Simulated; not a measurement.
# What r²SCAN and CCSD(T) cost for C5H7NO

C5H7NO (SMILES C=CNC(=O)C=C) has 14 atoms, and is taken here as neutral and with spin multiplicity 1. A run at the CCSD(T)/def2-SVP level (133 basis functions) finished in 14 s, on 2 threads of an Intel Xeon 6975P-C (Granite Rapids).

Neighbour distances include: C–O 1.22 Å, C–N 1.38 to 1.39 Å, C–C 1.34 to 1.49 Å, N–H 1.01 Å. Single points, computed with an electronic-structure code. Each run used 2 threads of an Intel Xeon 6975P-C (Granite Rapids).

| Method | Basis | Energy (hartree) | Correlation energy (hartree) | Wall time | Notes |
| --- | --- | --- | --- | --- | --- |
| MP2 | def2-TZVPP (315 functions) | −324.05789 | −1.22919 | 8.7 s | 7 frozen orbitals |
| CCSD(T) | def2-SVP (133 functions) | −323.55374 | −1.09177 | 14 s | 7 frozen orbitals |

No ratio is drawn from the two times, since the runs differ in settings.

Another geometry was used too. Neighbour distances include: C–O 1.21 Å, C–N 1.37 to 1.38 Å, C–C 1.32 to 1.48 Å, N–H 1.01 Å. Single point, computed with an electronic-structure code. Settings: def2-SVP (133 functions); no search from other starts. r²SCAN-D4 took 1.3 s on 2 threads of an Intel Xeon 6975P-C (Granite Rapids). Result: energy −324.26869 hartree, HOMO–LUMO gap 3.67 eV.

The CCSD(T)/def2-SVP run was launched with `dft run input.yaml --threads 2 --pin off --max-ram 5220MiB --events-out events.jsonl --progress --plain --runs-dir runs`.

Each time is the wall time of a single run on a host shared with other jobs, which makes it rough. The program was a development build of December 2026, and later builds may differ in speed. Unless noted, its times include a search for a lower state from other starts. The results hold for the settings shown, and need not be converged.
